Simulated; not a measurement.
# What r²SCAN and CCSD(T) cost for CH4ClLiSi

CH4ClLiSi (SMILES [Li][CH2][SiH2]Cl) has 8 atoms, and is taken here as neutral and with spin multiplicity 1. A run at the CCSD(T)/def2-TZVP level (143 basis functions) took 12 s, on 1 thread of an Intel Xeon 6975P-C (Granite Rapids).

Neighbour distances include: Si–Cl 2.05 Å, Si–C 1.86 Å, Li–C 1.95 Å, Si–H 1.47 Å. Single points, computed with an electronic-structure code. Hardware for each run: 1 thread of an Intel Xeon 6975P-C (Granite Rapids).
- r²SCAN-D4 (def2-SVP, 79 functions; no search from other starts): 1.4 s; energy −797.40348 hartree
- HF (STO-3G, 32 functions): 0.14 s; energy −787.27797 hartree

No cost ratio is given, since the runs differ in settings.

Another geometry was used too. Neighbour distances include: Si–Cl 2.11 Å, Si–C 1.81 Å, Li–C 1.98 Å, Si–H 1.50 Å. Single point, run with an electronic-structure code. Settings: def2-TZVP (143 functions). CCSD(T) (11 frozen orbitals) took 12 s on 1 thread of an Intel Xeon 6975P-C (Granite Rapids). Result: energy −796.74866 hartree, correlation energy −0.59178 hartree.

The CCSD(T)/def2-TZVP run was launched with `dft run input.yaml --threads 1 --pin off --max-ram 2610MiB --events-out events.jsonl --progress --plain --runs-dir runs`.

Each time is the wall time of a single run on a shared host, where other jobs can slow it. The program was a development build of December 2026, and later builds may differ in speed. Unless noted, its times include a search for a lower state from other starts. Results belong to these settings; their convergence is not shown here.
